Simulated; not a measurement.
# C4H8OSe: results and run times by method

C4H8OSe (SMILES CC(=O)CC[SeH]) has 14 atoms, and is taken here as neutral and with spin multiplicity 1. A run at the CCSD(T)/def2-SVP level (142 basis functions) finished in 31 s, on 4 threads of an Arm Neoverse V1.

Neighbour distances include: C–Se 1.97 Å, C–O 1.21 Å, C–C 1.51 to 1.52 Å, Se–H 1.47 Å. Single points, run with an electronic-structure code. Hardware for each run: 4 threads of an Arm Neoverse V1.
- MP2 (def2-TZVPP, 315 functions; 14 frozen orbitals): 8.1 s; energy −2632.10888 hartree, correlation energy −1.18361 hartree
- CCSD(T) (def2-SVP, 142 functions; 14 frozen orbitals): 31 s; energy −2631.42517 hartree, correlation energy −1.06028 hartree

No cost ratio is given, since the runs differ in settings.

Another geometry was used too. Neighbour distances include: C–Se 1.99 Å, C–O 1.20 Å, C–C 1.50 to 1.52 Å, Se–H 1.46 Å. Single point, computed with an electronic-structure code. Settings: def2-SVP (142 functions); no search from other starts. r²SCAN-D4 took 1.8 s on 4 threads of an Arm Neoverse V1. Result: energy −2633.40668 hartree.

The CCSD(T)/def2-SVP run was launched with `dft run input.yaml --threads 4 --pin off --max-ram 7830MiB --events-out events.jsonl --progress --plain --runs-dir runs`.

Each time is the wall time of a single run on a shared host, where other jobs can slow it. The times of the program are those of a development build of December 2026. Unless noted, its times include a search for a lower state from other starts. The results hold for the settings shown, and need not be converged.
